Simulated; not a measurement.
# Timings for C2H6AlFO: ωB97X-V and PBE0

C2H6AlFO has 11 atoms, and is taken here with a charge of +1 and with spin multiplicity 2. A run at the PBE0/def2-SVP level (104 basis functions) finished in 4.8 s, on 4 threads of an Arm Neoverse V2.

Neighbour distances include: Al–F 1.65 Å, Al–O 1.68 Å, Al–C 1.93 Å, C–O 1.40 Å. Single points, run with an electronic-structure code. Each run used 4 threads of an Arm Neoverse V2.
- PBE0 (def2-SVP, 104 functions; restricted open-shell; no search from other starts; also forces): 4.8 s; energy −496.39652 hartree
- ωB97X-V (cc-pVTZ-DK, 238 functions; unrestricted): 30 s; energy −497.65001 hartree

No cost ratio is given, since the runs differ in settings.

The PBE0/def2-SVP run was launched with `dft run in.yaml --threads 4 --pin off --events-out ev --progress --plain --max-ram 10444MiB`.

Times are wall-clock times, each measured once on a shared host, where other jobs can slow it. The program was a development build of December 2026, and later builds may differ in speed. Unless noted, its times include a search for a lower state from other starts. The results hold for the settings shown, and need not be converged.
